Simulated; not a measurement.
# C2H3AlS at 6 levels of theory: results, times and hardware

C2H3AlS has 7 atoms, and is taken here as neutral and with spin multiplicity 1. A run at the CCSD(T)/def2-TZVPP level (188 basis functions) finished in 30 s, on 2 threads of an Arm Neoverse V2. Every run below took under a minute.

Neighbour distances include: Al–S 2.35 Å, C–S 1.66 Å, Al–C 2.12 to 2.33 Å, C–C 1.23 Å. Single points, computed with an electronic-structure code. Settings: def2-TZVPP (188 functions). Each run used 2 threads of an Arm Neoverse V2.

| Method | Energy (hartree) | Correlation energy (hartree) | HOMO–LUMO gap (eV) | Wall time | Notes |
| --- | --- | --- | --- | --- | --- |
| PBE-D4 | −718.23753 | – | – | 2.1 s |  |
| r²SCAN-D4 | −718.54376 | – | – | 4.3 s |  |
| B3LYP-D4 | −718.69361 | – | – | 2.3 s |  |
| PBE0-D4 | −718.29484 | – | 5.99 | 2.9 s |  |
| ωB97M-V | −718.57073 | – | – | 8.5 s |  |
| CCSD(T) | −717.55835 | −0.62627 | – | 30 s | 12 frozen orbitals |

With matching settings and hardware, r²SCAN-D4 took about 2.0 times as long as PBE-D4, ωB97M-V about 4.0 times and CCSD(T) about 14 times.

The CCSD(T) run was launched with `dft run in.yaml --threads 2 --pin off --events-out ev --progress --plain --max-ram 4352MiB`.

Times are wall-clock times, each measured once on a shared host, where other jobs can slow it. The program was a development build of December 2026, and later builds may differ in speed. Unless noted, its times include a search for a lower state from other starts. The results hold for the settings shown, and need not be converged.
